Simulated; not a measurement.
# The cost of calculations on CaAu2Ge2

The system is a crystal of composition CaAu2Ge2. A relaxation of cell and atoms at the r²SCAN level (5 atoms, 8×8×8 k mesh) needed 92 s, on 2 threads of an Arm Neoverse V2. Every run below took under five minutes.

Starting cell: 5 atoms, space group I4/mmm, edges of 5.998 Å, angles of 136.7°, 136.7° and 63°, 20.08 Å³ per atom. Relaxations of cell and atoms, computed with an electronic-structure code. Settings: no spin polarisation.

| Method | Basis | k mesh | Relaxed volume (Å³/atom) | Gap (eV) | Wall time | Hardware |
| --- | --- | --- | --- | --- | --- | --- |
| LDA | PAW, 420 eV | 12×12×12 | 19.48 | none | 1.8 min | 1 thread, Intel Xeon 6975P-C (Granite Rapids) |
| PBE | PAW, 420 eV | 6×6×6 | 21.18 | none | 40 s | 1 thread, Arm Neoverse V1 |
| r²SCAN | PAW (an earlier set), 500 eV | 8×8×8 | 20.44 | none | 92 s | 2 threads, Arm Neoverse V2 |

No ratio to PBE is drawn for r²SCAN, since the runs differ in hardware and settings.

The r²SCAN run was launched with `dft run input.yaml --threads 2 --pin off --max-ram 5632MiB --backend cpu --events-out ev --progress --plain --runs-dir out`.

Times are wall-clock times, each measured once on a shared host, where other jobs can slow it. The program was a development build of December 2026, and later builds may differ in speed. The results hold for the settings shown, and need not be converged.
